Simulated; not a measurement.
# Timings for CH6AlGaGe: HF and r²SCAN

CH6AlGaGe has 10 atoms, and is taken here as neutral and with spin multiplicity 1. A run at the r²SCAN-D4/def2-SVP level (126 basis functions) needed 2.7 s, on 2 threads of an Arm Neoverse V2. Every run below took under ten seconds.

Neighbour distances include: Al–Ge 2.63 Å, Ga–Al 2.67 Å, Ge–C 2.06 Å, Al–C 2.07 Å. Single points, computed with an electronic-structure code. Each run used 2 threads of an Arm Neoverse V2.

| Method | Basis | Energy (hartree) | Wall time | Notes |
| --- | --- | --- | --- | --- |
| r²SCAN-D4 | def2-SVP (126 functions) | −4285.27541 | 2.7 s | no search from other starts |
| HF | STO-3G (56 functions) | −4232.34707 | 2.5 s |  |

No cost ratio is given, since the runs differ in settings.

The r²SCAN-D4/def2-SVP run was launched with `dft run input.yaml --threads 2 --pin off --max-ram 4350MiB --events-out events.jsonl --progress --plain --runs-dir runs`.

Times are wall-clock times, each measured once on a shared host, where other jobs can slow it. The program was a development build of December 2026, and later builds may differ in speed. Unless noted, its times include a search for a lower state from other starts. Results belong to these settings; their convergence is not shown here.
